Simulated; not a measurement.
# Timings for Ge3H6O9: PBE, B3LYP and more

Ge3H6O9 has 18 atoms, and is taken here with a charge of +1 and with spin multiplicity 2. A run at the B3LYP-D4/def2-SVP level (252 basis functions) took 84 s, on 4 threads of an Intel Xeon at 2.5 GHz, building on an earlier run. Every run below took under five minutes.

Neighbour distances: Ge–O 1.66 to 2.19 Å, O–O 1.46 to 1.49 Å, O–H 0.98 to 1.09 Å. Single points, computed with an electronic-structure code. Settings: def2-SVP (252 functions); unrestricted; no search from other starts. Hardware for each run: 4 threads of an Intel Xeon at 2.5 GHz.
- PBE-D4 (started from an earlier run): 73 s; energy −6908.40531 hartree
- B3LYP-D4 (started from an earlier run): 84 s; energy −6910.12407 hartree
- PBE0-D4: 2.3 min; energy −6908.47383 hartree

No ratio to PBE-D4 is drawn for B3LYP-D4 or PBE0-D4, because of different settings or a start from an earlier run.

The B3LYP-D4 run was launched with `dft run in.yaml --threads 4 --pin off --events-out ev --progress --plain --max-ram 6963MiB`.

Each time is the wall time of a single run on a host shared with other jobs, which makes it rough. The times of the program are those of a development build of December 2026. The results hold for the settings shown, and need not be converged.
